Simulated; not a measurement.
# The cost of calculations on Mg2Sc

The system is a crystal of composition Mg2Sc. A relaxation of cell and atoms at the r²SCAN level (3 atoms, 4×4×4 k mesh) needed 20 s, on 1 thread of an Arm Neoverse V1. Every run below took under a minute.

Starting cell: 3 atoms, space group Fm-3m, edges of 4.600 Å, angles of 60°, 22.95 Å³ per atom. Relaxations of cell and atoms, computed with an electronic-structure code. Settings: a 4×4×4 k mesh; no spin polarisation.

| Method | Basis | Relaxed volume (Å³/atom) | Gap (eV) | Wall time | Hardware |
| --- | --- | --- | --- | --- | --- |
| PBE | PAW, 420 eV | 29.68 | none | 2.9 s | 1 thread, Intel Xeon 6975P-C (Granite Rapids) |
| r²SCAN | PAW, 500 eV | 29.74 | none | 20 s | 1 thread, Arm Neoverse V1 |

No ratio is drawn from the two times, since the runs differ in hardware and settings.

The r²SCAN run was launched with `dft run input.yaml --threads 1 --pin off --max-ram 3072MiB --backend cpu --events-out ev --progress --plain --runs-dir out`.

Each time is the wall time of a single run on a host shared with other jobs, which makes it rough. The times of the program are those of a development build of December 2026. The results hold for the settings shown, and need not be converged.
